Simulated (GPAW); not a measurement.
How long does r²SCAN take for NbIn2S2?

The system is a slab of composition NbIn2S2. A run at the r²SCAN-D3(BJ) level (5 atoms, 9×9×1 k mesh) finished in 2.4 min in GPAW, on 1 thread of an Intel Xeon 6975P-C (Granite Rapids). Every run below took under five minutes.

Cell: 5 atoms, edges of 3.339, 3.339 and 23.746 Å, angles of 90°, 90° and 120°. Single points with forces, run with GPAW 26.7.0. Settings: plane waves to 450 eV with PAW; a 9×9×1 k mesh; no spin polarisation. Each one ran with 1 thread of an Intel Xeon 6975P-C (Granite Rapids).

Method         Gap (eV)  Largest force (eV/Å)  Wall time
PBE            none      0.187                 38 s
r²SCAN-D3(BJ)  none      0.378                 2.4 min

No cost ratio is given, since the runs differ in settings.

The r²SCAN-D3(BJ) run was launched with:
    OMP_NUM_THREADS=1 python run.py

Each time is the wall time of a single run on a host shared with other jobs, which makes it rough. Results belong to these settings; their convergence is not shown here.
